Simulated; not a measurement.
What PBEsol and HSE06 cost for Ag16Ga15S32

The system is a supercell of composition Ag16Ga15S32 with a charge of −3 per cell. A run at the HSE06 level (63 atoms, 1×1×1 shifted k mesh) took 26 s, on one NVIDIA GB200 GPU and 8 threads of an Arm Neoverse V2. Every run below took under a minute.

Cell: 63 atoms, edges of 11.304, 11.304 and 10.496 Å, angles of 90°, 21.29 Å³ per atom. Single point with forces, populations and analysis of states, computed with an electronic-structure code. Settings: plane waves to 420 eV with PAW; a 1×1×1 shifted k mesh; no spin polarisation; symmetry off. HSE06 took 26 s on one NVIDIA GB200 GPU and 8 threads of an Arm Neoverse V2. Result: gap 2.79 eV, largest force 0.446 eV/Å.

Starting cell: 63 atoms, edges of 11.304, 11.304 and 10.496 Å, angles of 90°, 21.29 Å³ per atom. Its atoms' positions may differ from those above. Relaxation of the atoms, run with an electronic-structure code. Further output: populations. Settings: plane waves to 420 eV with PAW; a 1×1×1 shifted k mesh; no spin polarisation; symmetry off. PBEsol took 4.8 s on one NVIDIA GB200 GPU and 8 threads of an Arm Neoverse V2. Result: gap 1.69 eV.

The HSE06 run was launched with:
    dft run in.yaml --threads 8 --pin off --max-ram 118750MiB --runs-dir r --events-out ev --progress --plain --backend cuda --devices 0, --max-vram 170GiB

Each time is the wall time of a single run on a host shared with other jobs, which makes it rough. Other jobs may have used the GPU too. The program was a development build of December 2026, and later builds may differ in speed. Gaps lie between the cell's highest filled and lowest empty level on the k mesh. Results belong to these settings; their convergence is not shown here.
